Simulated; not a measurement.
The cost of calculations on AlPH2

AlPH2 has 4 atoms, and is taken here as neutral and with spin multiplicity 3, which need not be its ground state. A run at the CCSD(T)/def2-QZVPP level (200 basis functions) finished in 13 s, on 4 threads of an Arm Neoverse V2. Every run below took under a minute.

Neighbour distances: Al–P 2.33 Å, Al–H 1.59 Å. Single points, run with an electronic-structure code.

Method    Basis                       Energy (hartree)  Correlation energy (hartree)  Wall time  Hardware                                            Notes
BLYP      cc-pVDZ (46 functions)      −584.90179        –                             0.94 s     1 thread, AMD EPYC 7R13 (Zen 3)                     unrestricted
PBE       cc-pVDZ (46 functions)      −584.60299        –                             0.94 s     1 thread, AMD EPYC 7R13 (Zen 3)                     unrestricted
r²SCAN    cc-pVDZ (46 functions)      −584.85188        –                             2.2 s      1 thread, AMD EPYC 7R13 (Zen 3)                     unrestricted
HF        cc-pVDZ (46 functions)      −583.79090        –                             0.70 s     1 thread, AMD EPYC 7R13 (Zen 3)                     unrestricted
B3LYP     cc-pVDZ (46 functions)      −584.94952        –                             1.3 s      1 thread, AMD EPYC 7R13 (Zen 3)                     unrestricted
PBE0      cc-pVDZ (46 functions)      −584.66290        –                             1.4 s      1 thread, AMD EPYC 7R13 (Zen 3)                     unrestricted
ωB97M-V   cc-pVDZ (46 functions)      −584.86191        –                             5.0 s      1 thread, AMD EPYC 7R13 (Zen 3)                     unrestricted
B2PLYP    cc-pVDZ (46 functions)      −584.65360        –                             1.5 s      1 thread, AMD EPYC 7R13 (Zen 3)                     10 frozen orbitals; unrestricted
RPA@PBE   cc-pVDZ (46 functions)      −584.07251        −0.30101                      1.4 s      1 thread, AMD EPYC 7R13 (Zen 3)                     10 frozen orbitals; unrestricted
CCSD(T)   cc-pVDZ (46 functions)      −583.97015        −0.17925                      2.0 s      1 thread, AMD EPYC 7R13 (Zen 3)                     10 frozen orbitals; unrestricted
CCSD(T)   def2-QZVPP (200 functions)  −584.05649        −0.23518                      13 s       4 threads, Arm Neoverse V2                          10 frozen orbitals; unrestricted
CCSDT(Q)  cc-pVDZ (46 functions)      −583.97138        −0.18047                      12 s       1 thread, AMD EPYC 7R13 (Zen 3)                     10 frozen orbitals; unrestricted
CCSDTQ    6-31G (30 functions)        −583.79666        −0.08200                      11 s       1 × NVIDIA H100 + 2 threads, AMD EPYC 7R13 (Zen 3)  10 frozen orbitals; unrestricted
full CI   6-31G (30 functions)        −583.79665        –                             9.0 s      1 × NVIDIA H100 + 2 threads, AMD EPYC 7R13 (Zen 3)  10 frozen orbitals; restricted open-shell

No ratio to PBE/cc-pVDZ is drawn for the higher levels, because of different hardware or settings or searches for a lower state. CCSDT(Q)/cc-pVDZ lies 1.23 millihartree below CCSD(T)/cc-pVDZ.

The CCSD(T)/def2-QZVPP run was launched with:
    dft run in.yaml --threads 4 --pin off --events-out ev --progress --plain --max-ram 9574MiB

Times are wall-clock times, each measured once on a host shared with other jobs, which makes it rough. Other jobs may have used the GPU too. The times of the program are those of a development build of December 2026. Unless noted, its times include a search for a lower state from other starts. Results belong to these settings; their convergence is not shown here.
